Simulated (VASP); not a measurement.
What PBE and r²SCAN cost for Ni6

The system is an interface cell of composition Ni6. A run at the r²SCAN level (6 atoms, 24×24×7 k mesh) finished in 78 min in VASP, with 1 MPI rank on an AMD EPYC (Zen 5).

Cell: 6 atoms, edges of 2.488, 2.488 and 12.210 Å, angles of 90°, 90° and 120°. Single point with forces, stress and populations, computed with VASP 6.6.1. Settings: plane waves to 520 eV with PAW (Ni); a 21×21×7 k mesh; spin-polarised. PBE took 14 min with 1 MPI rank on an Intel Xeon (Emerald Rapids). Result: no gap, net moment 3.76 μB.

Another structure of this composition: 6 atoms, edges of 2.461, 2.461 and 12.057 Å, angles of 90°, 90° and 120°. Single point with forces, stress and populations, computed with VASP 6.6.1. Settings: plane waves to 580 eV with PAW (Ni); a 24×24×7 k mesh; spin-polarised. r²SCAN took 78 min with 1 MPI rank on an AMD EPYC (Zen 5). Result: no gap, largest force 0.109 eV/Å, net moment 4.24 μB.

The time of r²SCAN includes a first step with PBE, which took 21 min.

Each step of the r²SCAN run was launched with:
    mpirun -np 1 vasp_std > vasp.out

Each time is the wall time of a single run on a shared host, where other jobs can slow it. The results hold for the settings shown, and need not be converged.
